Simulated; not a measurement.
# How long does CCSD(T) take for GeNHOBrF?

GeNHOBrF (SMILES [O-][NH+]=[Ge]([F])[Br]) has 6 atoms, and is taken here as neutral and with spin multiplicity 1. A run at the CCSD(T)/def2-SVP level (111 basis functions) needed 26 s, on 2 threads of an Arm Neoverse V1.

Neighbour distances include: Ge–Br 2.48 Å, Ge–F 1.78 Å, Ge–N 2.24 Å, N–O 1.20 Å. Single points, run with an electronic-structure code. Each run used 2 threads of an Arm Neoverse V1.
- PBE0 (def2-TZVPD, 237 functions; also forces): 16 s; energy −4880.88996 hartree, HOMO–LUMO gap 3.64 eV, dipole 1.98 D
- MP2 (def2-TZVPP, 203 functions; 21 frozen orbitals): 12 s; energy −4878.39990 hartree, correlation energy −1.19637 hartree
- CCSD(T) (def2-SVP, 111 functions; 21 frozen orbitals): 26 s; energy −4877.34784 hartree, correlation energy −1.01752 hartree

No ratio to PBE0/def2-TZVPD is drawn for MP2/def2-TZVPP or CCSD(T)/def2-SVP, since the runs differ in settings.

Another geometry was used too. Neighbour distances include: Ge–Br 2.37 Å, Ge–F 1.80 Å, Ge–N 2.10 Å, N–O 1.22 Å. Single point, run with an electronic-structure code. Settings: def2-SVP (111 functions); no search from other starts. r²SCAN-D4 took 2.7 s on 2 threads of an Arm Neoverse V1. Result: energy −4880.70181 hartree.

The CCSD(T)/def2-SVP run was launched with `dft run input.yaml --threads 2 --pin off --max-ram 4350MiB --events-out events.jsonl --progress --plain --runs-dir runs`.

Each time is the wall time of a single run on a host shared with other jobs, which makes it rough. The program was a development build of December 2026, and later builds may differ in speed. Unless noted, its times include a search for a lower state from other starts. Results belong to these settings; their convergence is not shown here.
